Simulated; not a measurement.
# The cost of calculations on CH4F2OSi

CH4F2OSi (SMILES OC(F)(F)[SiH3]) has 9 atoms, and is taken here as neutral and with spin multiplicity 1. A run at the CCSD(T)/def2-TZVPP level (222 basis functions) finished in 2.0 min, on 4 threads of an Arm Neoverse V1. Every run below took under five minutes.

Neighbour distances include: Si–C 1.93 Å, C–F 1.37 Å, C–O 1.35 Å, Si–H 1.48 Å. Single points, computed with an electronic-structure code. Each run used 4 threads of an Arm Neoverse V1.

| Method | Basis | Energy (hartree) | Correlation energy (hartree) | HOMO–LUMO gap (eV) | Dipole (D) | Wall time | Notes |
| --- | --- | --- | --- | --- | --- | --- | --- |
| PBE-D4 | def2-TZVPP (222 functions) | −604.59655 | – | 7.40 | 0.71 | 2.2 s | also forces |
| r²SCAN-D4 | def2-TZVPP (222 functions) | −604.89406 | – | 8.16 | 0.75 | 4.0 s | also forces |
| B3LYP-D4 | def2-TZVPP (222 functions) | −605.09296 | – | 9.32 | 0.79 | 3.8 s | also forces |
| PBE0-D4 | def2-TZVPP (222 functions) | −604.62550 | – | 9.75 | – | 2.5 s |  |
| ωB97X-V | def2-TZVPP (222 functions) | −604.91251 | – | 14.16 | – | 6.5 s |  |
| B2PLYP | def2-TZVPP (222 functions) | −604.74957 | – | – | – | 4.1 s | 9 frozen orbitals |
| MP2 | def2-QZVPP (418 functions) | −604.15151 | −1.11184 | – | – | 17 s | 9 frozen orbitals |
| CCSD(T) | def2-TZVPP (222 functions) | −604.10299 | −1.08611 | – | – | 2.0 min | 9 frozen orbitals |

On like hardware and at like settings, r²SCAN-D4/def2-TZVPP took about 1.8 times as long as PBE-D4/def2-TZVPP, and B3LYP-D4/def2-TZVPP about 1.7 times. No ratio to PBE-D4/def2-TZVPP is drawn for the other higher levels, since the runs differ in settings.

The CCSD(T)/def2-TZVPP run was launched with `dft run in.yaml --threads 4 --pin off --events-out ev --progress --plain --max-ram 10444MiB`.

Times are wall-clock times, each measured once on a shared host, where other jobs can slow it. The times of the program are those of a development build of December 2026. Unless noted, its times include a search for a lower state from other starts. The results hold for the settings shown, and need not be converged.
